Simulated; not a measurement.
What PBE and CCSD(T) cost for BSiNH7

BSiNH7 has 10 atoms, and is taken here with a charge of +1 and with spin multiplicity 1. A run at the CCSD(T)/def2-TZVPP level (202 basis functions) needed 46 s, on 2 threads of an Arm Neoverse V2. Every run below took under a minute.

Neighbour distances include: Si–N 1.81 Å, B–Si 2.22 Å, B–N 1.57 Å, Si–H 1.47 to 1.56 Å. Single points, run with an electronic-structure code. Settings: def2-TZVPP (202 functions). Each run used 2 threads of an Arm Neoverse V2.

Method     Energy (hartree)  Correlation energy (hartree)  HOMO–LUMO gap (eV)  Wall time  Notes
PBE-D4     −372.82456        –                             –                   2.3 s
r²SCAN-D4  −373.01642        –                             –                   4.6 s
B3LYP-D4   −373.13487        –                             –                   2.8 s
PBE0-D4    −372.87106        –                             8.68                2.9 s
ωB97M-V    −373.01906        –                             –                   9.0 s
CCSD(T)    −372.46755        −0.51106                      –                   46 s       7 frozen orbitals

With matching settings and hardware, r²SCAN-D4 took about 2.0 times as long as PBE-D4, ωB97M-V about 4.0 times and CCSD(T) about 20 times.

The CCSD(T) run was launched with:
    dft run in.yaml --threads 2 --pin off --events-out ev --progress --plain --max-ram 4352MiB

Each time is the wall time of a single run on a shared host, where other jobs can slow it. The times of the program are those of a development build of December 2026. Unless noted, its times include a search for a lower state from other starts. The results hold for the settings shown, and need not be converged.
